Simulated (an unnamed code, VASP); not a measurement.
# The cost of calculations on Ag3Si

The system is a crystal of composition Ag3Si. A run at the r²SCAN-D4 level (8 atoms, 5×5×6 k mesh) needed 6.4 min in VASP, with 1 MPI rank on an Intel Xeon Platinum 8559C (Emerald Rapids).

Starting cell: 8 atoms, space group P6_3/mmc, edges of 5.923, 5.923 and 4.569 Å, angles of 90°, 90° and 120°, 17.35 Å³ per atom. Relaxation of cell and atoms, computed with the unnamed code. Settings: plane waves to 420 eV with PAW; a 6×6×8 k mesh; no spin polarisation; PBE. Result: relaxed volume 17.10 Å³/atom, no gap.

Another cell: 8 atoms, space group P6_3/mmc, edges of 5.843, 5.843 and 4.507 Å, angles of 90°, 90° and 120°, 16.66 Å³ per atom. Single point with forces, stress and field gradients, run with VASP 6.6.1. Settings: plane waves to 500 eV with PAW (Ag, Si); a 5×5×6 k mesh; no spin polarisation. r²SCAN-D4 took 6.4 min with 1 MPI rank on an Intel Xeon Platinum 8559C (Emerald Rapids). Result: no gap, pressure −1.3 GPa, largest force 0.094 eV/Å.

The r²SCAN-D4 run was launched with `mpirun -np 1 vasp_std > vasp.out`.

Times are wall-clock times, each measured once on a shared host, where other jobs can slow it. The unnamed code was a development build of December 2026. The results hold for the settings shown, and need not be converged.
